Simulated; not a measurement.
# What PBE and CCSD(T) cost for BSi4

BSi4 has 5 atoms, and is taken here with a charge of −1 and with spin multiplicity 1. A run at the CCSD(T)/def2-TZVPPD level (229 basis functions) finished in 2.4 min, on 4 threads of an Arm Neoverse N1, building on an earlier run. Every run below took under five minutes.

Neighbour distances: Si–Si 2.12 Å, B–Si 1.86 Å. Single points, run with an electronic-structure code. Settings: no search from other starts; started from an earlier run. Each run used 4 threads of an Arm Neoverse N1.

| Method | Basis | Energy (hartree) | Correlation energy (hartree) | HOMO–LUMO gap (eV) | Wall time | Notes |
| --- | --- | --- | --- | --- | --- | --- |
| BLYP-D4 | def2-TZVPD (209 functions) | −1182.76868 | – | 1.05 | 4.0 s |  |
| PBE-D4 | def2-TZVPD (209 functions) | −1182.14182 | – | 1.06 | 3.9 s | also forces |
| r²SCAN-D4 | def2-TZVPD (209 functions) | −1182.61839 | – | 1.18 | 7.0 s |  |
| BHLYP-D4 | def2-TZVPD (209 functions) | −1182.69601 | – | 3.14 | 14 s |  |
| PBE0-D4 | def2-TZVPD (209 functions) | −1182.21464 | – | 2.08 | 7.0 s |  |
| B2PLYP | def2-TZVPD (209 functions) | −1182.23639 | – | – | 9.0 s | 21 frozen orbitals |
| MP2 | def2-TZVPD (209 functions) | −1180.79364 | −0.55993 | – | 32 s | 21 frozen orbitals |
| CCSD(T) | def2-TZVPPD (229 functions) | −1180.87850 | −0.64467 | – | 2.4 min | 21 frozen orbitals |

No ratio to PBE-D4/def2-TZVPD is drawn for the higher levels, since the runs differ in settings. The T1 diagnostic reaches 0.053, so coupled cluster is less dependable here than usual.

The CCSD(T)/def2-TZVPPD run was launched with `dft run in.yaml --threads 4 --pin off --events-out ev --progress --plain --max-ram 4787MiB`.

Times are wall-clock times, each measured once on a shared host, where other jobs can slow it. The program was a development build of December 2026, and later builds may differ in speed. Results belong to these settings; their convergence is not shown here.
